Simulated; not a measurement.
# BSiSbNH8: results and run times by method

BSiSbNH8 (SMILES B.[NH2+]=[Sb][SiH3]) has 12 atoms, and is taken here with a charge of +1 and with spin multiplicity 1. A run at the r²SCAN-D4/def2-SVP level (112 basis functions) finished in 2.7 s, on 2 threads of an Intel Xeon Platinum 8375C (Ice Lake). Every run below took under ten seconds.

Neighbour distances include: Si–Sb 2.67 Å, Sb–N 1.93 Å, Si–H 1.46 to 1.47 Å, N–H 1.01 Å. No bond of normal length joins BH3 and SiSbNH5, which come within 2.98 Å. Single points, computed with an electronic-structure code. Each one ran with 2 threads of an Intel Xeon Platinum 8375C (Ice Lake).

| Method | Basis | Energy (hartree) | HOMO–LUMO gap (eV) | Wall time | Notes |
| --- | --- | --- | --- | --- | --- |
| r²SCAN-D4 | def2-SVP (112 functions) | −613.68292 | 2.51 | 2.7 s | no search from other starts; core potential |
| HF | STO-3G (54 functions) | −6619.53488 | – | 0.67 s |  |

No ratio is drawn from the two times, since the runs differ in settings.

The r²SCAN-D4/def2-SVP run was launched with `dft run input.yaml --threads 2 --pin off --max-ram 4350MiB --events-out events.jsonl --progress --plain --runs-dir runs`.

Times are wall-clock times, each measured once on a shared host, where other jobs can slow it. The program was a development build of December 2026, and later builds may differ in speed. Unless noted, its times include a search for a lower state from other starts. The results hold for the settings shown, and need not be converged.
